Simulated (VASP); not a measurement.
# What PBEsol and r²SCAN cost for PmI

The system is a crystal of composition PmI. A run at the r²SCAN+U level (4 atoms, 6×6×2 k mesh) needed 55 min in VASP, with 1 MPI rank on an Intel Xeon.

Cell: 4 atoms, space group P-6m2, edges of 3.966, 3.966 and 9.209 Å, angles of 90°, 90° and 120°, 31.36 Å³ per atom. Single points with forces and stress, computed with VASP 6.6.1. Settings: a 6×6×2 k mesh. Hardware for each run: 1 MPI rank on an Intel Xeon.

| Method | Basis | Gap (eV) | Pressure (GPa) | Wall time | Notes |
| --- | --- | --- | --- | --- | --- |
| PBEsol+U | PAW (I, Pm), 600 eV | none | −2.3 | 2.2 min | U = 2 eV on Pm; no spin polarisation |
| r²SCAN+U | PAW (I, Pm), 800 eV | none | 6.8 | 55 min | U = 4 eV on Pm; spin-polarised; also populations and fields on a grid |

No ratio is drawn from the two times, since the runs differ in settings. The time of r²SCAN+U includes a first step with PBE, which took 45 min.

Each step of the r²SCAN+U run was launched with `mpirun -np 1 vasp_std > vasp.out`.

Each time is the wall time of a single run on a host shared with other jobs, which makes it rough. Some runs may not have reached the lowest state. The results hold for the settings shown, and need not be converged.
